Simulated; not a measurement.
# NaSiNH5: results and run times by method

NaSiNH5 has 8 atoms, and is taken here with a charge of +1 and with spin multiplicity 1. A run at the CCSD(T)/def2-TZVPPD level (205 basis functions) finished in 36 s, on 2 threads of an AMD EPYC 9R14 (Zen 4). Every run below took under a minute.

Neighbour distances include: Na–Si 3.45 Å, Si–N 1.79 Å, Na–N 2.35 Å, Si–H 1.48 Å. Single points, computed with an electronic-structure code. Each run used 2 threads of an AMD EPYC 9R14 (Zen 4).

| Method | Basis | Energy (hartree) | Correlation energy (hartree) | HOMO–LUMO gap (eV) | Wall time | Notes |
| --- | --- | --- | --- | --- | --- | --- |
| PBE-D4 | def2-TZVPPD (205 functions) | −509.07987 | – | – | 1.6 s |  |
| revPBE-D4 | def2-TZVPPD (205 functions) | −509.31302 | – | – | 1.7 s |  |
| B97M-V | def2-TZVPPD (205 functions) | −509.29872 | – | – | 6.0 s |  |
| r²SCAN-D4 | def2-TZVPPD (205 functions) | −509.33435 | – | – | 3.2 s |  |
| B3LYP-D4 | def2-TZVPPD (205 functions) | −509.46981 | – | – | 2.4 s |  |
| PBE0-D4 | def2-TZVPPD (205 functions) | −509.13322 | – | 7.34 | 2.3 s |  |
| ωB97M-V | def2-TZVPPD (205 functions) | −509.35272 | – | – | 7.0 s |  |
| B2PLYP | def2-TZVPPD (205 functions) | −509.18860 | – | – | 3.9 s | 7 frozen orbitals |
| MP2 | def2-QZVPPD (362 functions) | −508.64012 | −0.56547 | – | 9.0 s | 7 frozen orbitals |
| CCSD(T) | def2-TZVPPD (205 functions) | −508.62340 | −0.56699 | – | 36 s | 7 frozen orbitals |

With matching settings and hardware, ωB97M-V/def2-TZVPPD took about 4.4 times as long as PBE-D4/def2-TZVPPD, B2PLYP/def2-TZVPPD about 2.4 times and CCSD(T)/def2-TZVPPD about 22 times. No ratio to PBE-D4/def2-TZVPPD is drawn for MP2/def2-QZVPPD, since the runs differ in settings.

The CCSD(T)/def2-TZVPPD run was launched with `dft run in.yaml --threads 2 --pin off --events-out ev --progress --plain --max-ram 5222MiB`.

Each time is the wall time of a single run on a shared host, where other jobs can slow it. The program was a development build of December 2026, and later builds may differ in speed. Unless noted, its times include a search for a lower state from other starts. The results hold for the settings shown, and need not be converged.
